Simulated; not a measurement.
# What PBE and r²SCAN cost for TiVRe2

The system is a crystal of composition TiVRe2. A relaxation of cell and atoms at the r²SCAN level (4 atoms, 14×14×14 k mesh) finished in 1.8 min, on 1 thread of an Arm Neoverse V1.

Starting cell: 4 atoms, space group Fm-3m, edges of 4.335 Å, angles of 60°, 14.41 Å³ per atom. Relaxations of cell and atoms, run with an electronic-structure code. Settings: a 14×14×14 k mesh; no spin polarisation.
- PBE (plane waves to 420 eV with PAW): 38 s on 1 thread of an Intel Xeon Platinum 8259CL (Cascade Lake); relaxed volume 14.53 Å³/atom, no gap
- r²SCAN (plane waves to 500 eV with PAW): 1.8 min on 1 thread of an Arm Neoverse V1; relaxed volume 14.32 Å³/atom, no gap

No ratio is drawn from the two times, since the runs differ in hardware and settings.

The r²SCAN run was launched with `dft run input.yaml --threads 1 --pin off --max-ram 2560MiB --backend cpu --events-out ev --progress --plain --runs-dir out`.

Each time is the wall time of a single run on a shared host, where other jobs can slow it. The program was a development build of December 2026, and later builds may differ in speed. Results belong to these settings; their convergence is not shown here.
